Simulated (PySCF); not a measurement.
# The cost of calculations on C2H6Cl4Si2

C2H6Cl4Si2 (SMILES C[Si](Cl)(Cl)[Si](C)(Cl)Cl) has 14 atoms, and is taken here as neutral and with spin multiplicity 1. An NMR calculation at the PBE0/pcSseg-2 level (414 basis functions) needed 44 s in PySCF, on 2 threads of an AMD EPYC 9R45 (Zen 5). Every run below took under a minute.

Neighbour distances: Si–Cl 2.06 Å, Si–Si 2.33 Å, Si–C 1.85 Å, C–H 1.09 Å. NMR calculations, computed with PySCF 2.14.0 (with in-house routines). Settings: pcSseg-2 (414 functions); density fitting. Each run used 2 threads of an AMD EPYC 9R45 (Zen 5).

| Method | Mean C shielding (ppm) | Mean H shielding (ppm) | HOMO–LUMO gap (eV) | Wall time | Notes |
| --- | --- | --- | --- | --- | --- |
| KT3 | 177.0 | 30.82 | 5.46 | 45 s |  |
| B97-2 | 180.0 | 30.84 | 7.20 | 42 s |  |
| PBE0 | 180.5 | 30.73 | 7.42 | 44 s | also field gradients |
| ωB97X-D | 181.2 | 30.87 | 10.97 | 59 s |  |

On like hardware and at like settings, ωB97X-D took about 1.3 times as long as KT3. No ratio to KT3 is drawn for PBE0, since the runs differ in settings.

Times are wall-clock times, each measured once on a host shared with other jobs, which makes it rough. Results belong to these settings; their convergence is not shown here.
